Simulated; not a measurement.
# C4H4CuF3N2 at 3 levels of theory: results, times and hardware

C4H4CuF3N2 has 14 atoms, and is taken here as neutral and with spin multiplicity 3, which need not be its ground state. A run at the PBE0-D4/def2-TZVP level (348 basis functions) finished in 45 s, on 4 threads of an Arm Neoverse V1.

Neighbour distances include: Cu–C 1.89 to 1.95 Å, C–F 1.38 Å, C–N 1.37 to 1.39 Å, C–C 1.37 Å. Single points, run with an electronic-structure code. Settings: def2-TZVP (348 functions); unrestricted; no search from other starts. Hardware for each run: 4 threads of an Arm Neoverse V1.

| Method | Energy (hartree) | Wall time | Notes |
| --- | --- | --- | --- |
| PBE-D4 | −2203.68726 | 18 s | started from an earlier run |
| r²SCAN-D4 | −2204.23264 | 85 s | started from an earlier run |
| PBE0-D4 | −2203.67422 | 45 s |  |

No ratio to PBE-D4 is drawn for r²SCAN-D4 or PBE0-D4, because of different settings or a start from an earlier run.

The PBE0-D4 run was launched with `dft run in.yaml --threads 4 --pin off --events-out ev --progress --plain --max-ram 4787MiB`.

Times are wall-clock times, each measured once on a shared host, where other jobs can slow it. The program was a development build of December 2026, and later builds may differ in speed. Results belong to these settings; their convergence is not shown here.
